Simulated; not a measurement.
# C3H9FO3SW at 11 levels of theory: results, times and hardware

C3H9FO3SW has 18 atoms, and is taken here as neutral and with spin multiplicity 1. A run at the CCSD(T)/def2-TZVPP level (441 basis functions) needed 49 s, on one NVIDIA H100 GPU and 4 threads of an AMD EPYC 7R13 (Zen 3).

Neighbour distances include: W–S 2.35 Å, W–F 1.89 Å, W–O 1.86 to 2.30 Å, S–O 1.71 Å. Single points, computed with an electronic-structure code. Settings: core potential. Hardware for each run: one NVIDIA H100 GPU and 4 threads of an AMD EPYC 7R13 (Zen 3).

| Method | Basis | Energy (hartree) | Correlation energy (hartree) | HOMO–LUMO gap (eV) | Dipole (D) | Wall time | Notes |
| --- | --- | --- | --- | --- | --- | --- | --- |
| LDA | def2-TZVPP (441 functions) | −906.00384 | – | 0.98 | – | 4.8 s |  |
| BLYP-D4 | def2-TZVPP (441 functions) | −910.74499 | – | 1.15 | – | 4.0 s |  |
| B97M-V | def2-TZVPP (441 functions) | −910.61579 | – | 1.79 | – | 7.0 s |  |
| r²SCAN-D4 | def2-TZVPP (441 functions) | −910.61331 | – | 1.52 | 3.33 | 4.6 s | also forces |
| HSE06-D4 | def2-TZVPP (441 functions) | −910.16111 | – | 2.54 | – | 8.5 s |  |
| PBE0-D4 | def2-TZVPP (441 functions) | −910.19127 | – | 3.33 | – | 4.1 s |  |
| ωB97X-V | def2-TZVPP (441 functions) | −910.57121 | – | 8.07 | – | 8.0 s |  |
| B2PLYP | def2-TZVPP (441 functions) | −910.26157 | – | – | – | 6.0 s | 12 frozen orbitals |
| MP2 | def2-QZVPP (820 functions) | −909.39076 | −2.31546 | – | – | 17 s | 12 frozen orbitals |
| RPA@PBE | def2-TZVPP (441 functions) | −910.19145 | −3.31501 | – | – | 5.0 s | 12 frozen orbitals |
| CCSD(T) | def2-TZVPP (441 functions) | −909.29380 | −2.25174 | – | – | 49 s | 12 frozen orbitals |

No ratio to LDA/def2-TZVPP is drawn for the higher levels, because of different settings or a GPU on a shared host.

The CCSD(T)/def2-TZVPP run was launched with `dft run in.yaml --threads 4 --pin off --events-out ev --progress --plain --max-ram 46080MiB --backend cuda --devices 0, --max-vram 37GiB`.

Times are wall-clock times, each measured once on a shared host, where other jobs can slow it. Other jobs may have used the GPU too. The times of the program are those of a development build of December 2026. Unless noted, its times include a search for a lower state from other starts. Results belong to these settings; their convergence is not shown here.
